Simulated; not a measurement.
# Timings for C3H5BrFLi: HF and r²SCAN

C3H5BrFLi has 11 atoms, and is taken here as neutral and with spin multiplicity 1. A run at the r²SCAN-D4/def2-SVP level (122 basis functions) needed 3.0 s, on 2 threads of an Arm Neoverse V1.

Neighbour distances include: C–Br 1.97 Å, C–C 1.32 to 1.48 Å, Li–F 1.52 Å, Li–C 2.23 to 2.48 Å. Single points, run with an electronic-structure code. Each one ran with 2 threads of an Arm Neoverse V1.

| Method | Basis | Energy (hartree) | Wall time | Notes |
| --- | --- | --- | --- | --- |
| r²SCAN-D4 | def2-SVP (122 functions) | −2798.26615 | 3.0 s | no search from other starts |
| HF | STO-3G (48 functions) | −2765.14804 | 0.46 s |  |

No ratio is drawn from the two times, since the runs differ in settings.

The r²SCAN-D4/def2-SVP run was launched with `dft run input.yaml --threads 2 --pin off --max-ram 4350MiB --events-out events.jsonl --progress --plain --runs-dir runs`.

Each time is the wall time of a single run on a host shared with other jobs, which makes it rough. The program was a development build of December 2026, and later builds may differ in speed. Unless noted, its times include a search for a lower state from other starts. Results belong to these settings; their convergence is not shown here.
